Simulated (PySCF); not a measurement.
Timings for C5H11NO2Si: PBE and PBE0

C5H11NO2Si (SMILES CC(=O)[SiH2]C(=O)N(C)C) has 20 atoms, and is taken here as neutral and with spin multiplicity 1. An NMR calculation at the PBE0/pcSseg-1 level (215 basis functions) needed 40 s in PySCF, on 1 thread of an Arm Neoverse V1.

Neighbour distances include: Si–C 1.94 to 1.95 Å, C–O 1.21 to 1.22 Å, C–N 1.36 to 1.44 Å, C–C 1.50 Å. NMR calculations, computed with PySCF 2.14.0 (with in-house routines). Settings: pcSseg-1 (215 functions); density fitting. Each run used 1 thread of an Arm Neoverse V1.

Method  Mean C shielding (ppm)  Mean H shielding (ppm)  HOMO–LUMO gap (eV)  Wall time  Notes
PBE     75.9                    28.03                   2.94                59 s
PBE0    76.8                    28.02                   5.52                40 s       continuum solvent, dimethylsulfoxide

No ratio is drawn from the two times, since the runs differ in settings.

Each time is the wall time of a single run on a shared host, where other jobs can slow it. The results hold for the settings shown, and need not be converged.
